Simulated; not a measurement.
# C2H3FN2: results and run times by method

C2H3FN2 (SMILES NC1(F)C=N1) has 8 atoms, and is taken here as neutral and with spin multiplicity 1. A run at the CCSD(T)/def2-TZVPP level (197 basis functions) took 26 s, on 2 threads of an AMD EPYC 9R45 (Zen 5). Every run below took under a minute.

Neighbour distances include: C–F 1.36 Å, C–N 1.27 to 1.47 Å, C–C 1.41 Å, N–H 1.01 Å. Single points, computed with an electronic-structure code. Each run used 2 threads of an AMD EPYC 9R45 (Zen 5).

| Method | Basis | Energy (hartree) | Correlation energy (hartree) | HOMO–LUMO gap (eV) | Dipole (D) | Wall time | Notes |
| --- | --- | --- | --- | --- | --- | --- | --- |
| BLYP-D4 | def2-TZVPP (197 functions) | −287.35172 | – | 3.61 | – | 0.70 s |  |
| revPBE-D4 | def2-TZVPP (197 functions) | −287.34139 | – | 3.62 | – | 0.75 s |  |
| B97M-V | def2-TZVPP (197 functions) | −287.35376 | – | 4.30 | – | 2.7 s |  |
| r²SCAN-D4 | def2-TZVPP (197 functions) | −287.26095 | – | 4.05 | 2.15 | 1.6 s | also forces |
| HSE06-D4 | def2-TZVPP (197 functions) | −287.08506 | – | 5.35 | – | 1.1 s |  |
| PBE0-D4 | def2-TZVPP (197 functions) | −287.09899 | – | 6.14 | – | 1.0 s |  |
| r²SCANh-D4 | def2-TZVPP (197 functions) | −287.24418 | – | 5.01 | – | 1.6 s |  |
| PBE-QIDH | def2-TZVPP (197 functions) | −287.04996 | – | – | – | 2.0 s | 5 frozen orbitals |
| MP2 | def2-QZVPP (375 functions) | −286.90769 | −1.03853 | – | – | 7.0 s | 5 frozen orbitals |
| RPA@PBE | def2-TZVPP (197 functions) | −287.28615 | −1.48211 | – | – | 1.9 s | 5 frozen orbitals |
| CCSD(T) | def2-TZVPP (197 functions) | −286.87652 | −1.02014 | – | – | 26 s | 5 frozen orbitals |

At the same numerical settings on the same kind of machine, PBE-QIDH/def2-TZVPP took about 0.74 times as long as B97M-V/def2-TZVPP, RPA@PBE/def2-TZVPP about 0.70 times and CCSD(T)/def2-TZVPP about 9.6 times. A ratio under one can come from fewer iterations or a quieter host. No ratio to B97M-V/def2-TZVPP is drawn for MP2/def2-QZVPP, since the runs differ in settings.

The CCSD(T)/def2-TZVPP run was launched with `dft run in.yaml --threads 2 --pin off --events-out ev --progress --plain --max-ram 4352MiB`.

Times are wall-clock times, each measured once on a shared host, where other jobs can slow it. The program was a development build of December 2026, and later builds may differ in speed. Unless noted, its times include a search for a lower state from other starts. Results belong to these settings; their convergence is not shown here.
